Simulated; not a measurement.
# How long does r²SCAN take for LiSbF6?

The system is a crystal of composition LiSbF6. A relaxation of cell and atoms at the r²SCAN level (8 atoms, 6×6×6 k mesh) needed 1.9 min, on 1 thread of an Arm Neoverse V2. Every run below took under five minutes.

Starting cell: 8 atoms, space group R-3, edges of 5.565 Å, angles of 57°, 14.20 Å³ per atom. Relaxations of cell and atoms, computed with an electronic-structure code. Settings: a 6×6×6 k mesh; no spin polarisation.

| Method | Basis | Relaxed volume (Å³/atom) | Gap (eV) | Wall time | Hardware |
| --- | --- | --- | --- | --- | --- |
| PBE | PAW, 420 eV | 14.55 | 4.90 | 51 s | 1 thread, Intel Xeon Platinum 8488C (Sapphire Rapids) |
| r²SCAN | PAW, 500 eV | 12.68 | 6.25 | 1.9 min | 1 thread, Arm Neoverse V2 |

No ratio is drawn from the two times, since the runs differ in hardware and settings.

The r²SCAN run was launched with `dft run input.yaml --threads 1 --pin off --max-ram 2560MiB --backend cpu --events-out ev --progress --plain --runs-dir out`.

Times are wall-clock times, each measured once on a shared host, where other jobs can slow it. The times of the program are those of a development build of December 2026. Gaps are read on the k mesh, which can miss the band edges. Results belong to these settings; their convergence is not shown here.
